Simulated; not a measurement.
# Timings for Be2S5: PBE and r²SCAN

The system is a crystal of composition Be2S5. A run at the r²SCAN level (7 atoms, 12×12×12 k mesh) needed 25 s, on 1 thread of an AMD EPYC 9R45 (Zen 5). Every run below took under a minute.

Starting cell: 7 atoms, space group R-3m, edges of 11.343 Å, angles of 17.6°, 16.57 Å³ per atom. Relaxation of cell and atoms, run with an electronic-structure code. Settings: plane waves to 420 eV with PAW; a 6×6×6 k mesh; no spin polarisation. PBE took 13 s on 1 thread of an AMD EPYC 9R45 (Zen 5). Result: relaxed volume 19.33 Å³/atom, gap 0.67 eV.

Another cell: 7 atoms, space group R-3m, edges of 14.046 Å, angles of 14.1°, 20.44 Å³ per atom. Single point with forces and stress, computed with an electronic-structure code. Settings: plane waves to 500 eV with PAW; a 12×12×12 k mesh; no spin polarisation. r²SCAN took 25 s on 1 thread of an AMD EPYC 9R45 (Zen 5). Result: gap 0.82 eV, pressure −0.6 GPa, largest force 0.097 eV/Å.

The r²SCAN run was launched with `dft run input.yaml --threads 1 --pin off --max-ram 2560MiB --backend cpu --events-out ev --progress --plain --runs-dir out`.

Times are wall-clock times, each measured once on a host shared with other jobs, which makes it rough. The program was a development build of December 2026, and later builds may differ in speed. Gaps are read on the k mesh, which can miss the band edges. Results belong to these settings; their convergence is not shown here.
